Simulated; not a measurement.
# Timings for B6H10S: PBE, CCSD(T) and more

B6H10S has 17 atoms, and is taken here as neutral and with spin multiplicity 1. A run at the CCSD(T)/def2-SVP level (152 basis functions) needed 32 s, on 4 threads of an Arm Neoverse V1, building on an earlier run. Every run below took under a minute.

Neighbour distances: B–S 1.82 Å, B–B 1.65 to 1.83 Å, S–H 1.35 Å, B–H 1.20 to 1.39 Å. Single points, computed with an electronic-structure code. Settings: no search from other starts; started from an earlier run. Each one ran with 4 threads of an Arm Neoverse V1.

| Method | Basis | Energy (hartree) | Correlation energy (hartree) | HOMO–LUMO gap (eV) | Dipole (D) | Wall time | Notes |
| --- | --- | --- | --- | --- | --- | --- | --- |
| LDA | def2-TZVP (283 functions) | −550.27805 | – | 3.71 | – | 2.8 s |  |
| PBE-D4 | def2-TZVP (283 functions) | −552.97561 | – | 3.80 | 2.72 | 5.5 s | also forces |
| r²SCAN-D4 | def2-TZVP (283 functions) | −553.26936 | – | 4.21 | – | 9.0 s |  |
| HSE06-D4 | def2-TZVP (283 functions) | −553.03368 | – | 4.95 | – | 7.0 s |  |
| PBE0-D4 | def2-TZVP (283 functions) | −553.05507 | – | 5.71 | – | 7.0 s |  |
| B2PLYP | def2-TZVP (283 functions) | −553.06781 | – | – | – | 12 s | 11 frozen orbitals |
| MP2 | def2-TZVP (283 functions) | −552.34424 | −0.88261 | – | – | 6.5 s | 11 frozen orbitals |
| CCSD(T) | def2-SVP (152 functions) | −552.02948 | −0.85824 | – | – | 32 s | 11 frozen orbitals |

No ratio to PBE-D4/def2-TZVP is drawn for the higher levels, since the runs differ in settings.

The CCSD(T)/def2-SVP run was launched with `dft run in.yaml --threads 4 --pin off --events-out ev --progress --plain --max-ram 4787MiB`.

Times are wall-clock times, each measured once on a host shared with other jobs, which makes it rough. The times of the program are those of a development build of December 2026. Results belong to these settings; their convergence is not shown here.
